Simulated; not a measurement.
Timings for CH3ClCrO2: B97 and B2GP-PLYP

CH3ClCrO2 has 8 atoms, and is taken here with a charge of +1 and with spin multiplicity 2. A run at the B2GP-PLYP/def2-SVPD level (151 basis functions) took 8.0 s, on 4 threads of an Arm Neoverse V2. Every run below took under five minutes.

Neighbour distances: Cr–Cl 2.11 Å, Cr–O 1.54 Å, Cr–C 1.97 Å, C–H 1.09 Å. Single points, computed with an electronic-structure code. Settings: def2-SVPD (151 functions). Hardware for each run: 4 threads of an Arm Neoverse V2.

Method     Energy (hartree)  Wall time  Notes
B97        −1694.01431       2.4 min    restricted open-shell; also forces
B2GP-PLYP  −1693.48979       8.0 s      13 frozen orbitals; unrestricted; no search from other starts

No ratio is drawn from the two times, since the runs differ in settings. ⟨S²⟩ of the unrestricted determinant reaches 1.71, against 0.75 for a pure spin state.

The B2GP-PLYP run was launched with:
    dft run in.yaml --threads 4 --pin off --events-out ev --progress --plain --max-ram 10444MiB

Times are wall-clock times, each measured once on a host shared with other jobs, which makes it rough. The program was a development build of December 2026, and later builds may differ in speed. Unless noted, its times include a search for a lower state from other starts. Results belong to these settings; their convergence is not shown here.
